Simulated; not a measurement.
# How long does CCSD(T) take for C4H8Si?

C4H8Si (SMILES C=CC=C[SiH3]) has 13 atoms, and is taken here as neutral and with spin multiplicity 1. A run at the CCSD(T)/def2-TZVPP level (278 basis functions) finished in 3.0 min, on 4 threads of an Arm Neoverse V2. Every run below took under five minutes.

Neighbour distances: Si–C 1.85 Å, C–C 1.33 to 1.45 Å, Si–H 1.49 Å, C–H 1.08 to 1.09 Å. Single points, run with an electronic-structure code. Each run used 4 threads of an Arm Neoverse V2.

| Method | Basis | Energy (hartree) | Correlation energy (hartree) | HOMO–LUMO gap (eV) | Dipole (D) | Wall time | Notes |
| --- | --- | --- | --- | --- | --- | --- | --- |
| LDA | def2-TZVPP (278 functions) | −444.09380 | – | 3.78 | – | 1.2 s |  |
| revPBE-D4 | def2-TZVPP (278 functions) | −446.67588 | – | 3.84 | – | 2.2 s |  |
| B97M-V | def2-TZVPP (278 functions) | −446.68569 | – | 4.18 | – | 8.5 s |  |
| r²SCAN-D4 | def2-TZVPP (278 functions) | −446.62735 | – | 4.12 | 1.06 | 4.7 s | also forces |
| CAM-B3LYP-D4 | def2-TZVPP (278 functions) | −446.67235 | – | 8.02 | – | 3.6 s |  |
| HSE06-D4 | def2-TZVPP (278 functions) | −446.42106 | – | 4.93 | – | 3.3 s |  |
| PBE0-D4 | def2-TZVPP (278 functions) | −446.43788 | – | 5.70 | – | 2.8 s |  |
| PBE-QIDH | def2-TZVPP (278 functions) | −446.31856 | – | – | – | 6.5 s | 9 frozen orbitals |
| MP2 | def2-QZVPP (538 functions) | −445.92870 | −0.82068 | – | – | 33 s | 9 frozen orbitals |
| RPA@PBE | def2-TZVPP (278 functions) | −446.36492 | −1.32897 | – | – | 5.5 s | 9 frozen orbitals |
| CCSD(T) | def2-TZVPP (278 functions) | −445.95382 | −0.86181 | – | – | 3.0 min | 9 frozen orbitals |

With matching settings and hardware, PBE-QIDH/def2-TZVPP took about 5.2 times as long as LDA/def2-TZVPP, RPA@PBE/def2-TZVPP about 4.4 times and CCSD(T)/def2-TZVPP about 140 times. No ratio to LDA/def2-TZVPP is drawn for r²SCAN-D4/def2-TZVPP or MP2/def2-QZVPP, since the runs differ in settings.

The CCSD(T)/def2-TZVPP run was launched with `dft run in.yaml --threads 4 --pin off --events-out ev --progress --plain --max-ram 10444MiB`.

Each time is the wall time of a single run on a shared host, where other jobs can slow it. The times of the program are those of a development build of December 2026. Unless noted, its times include a search for a lower state from other starts. The results hold for the settings shown, and need not be converged.
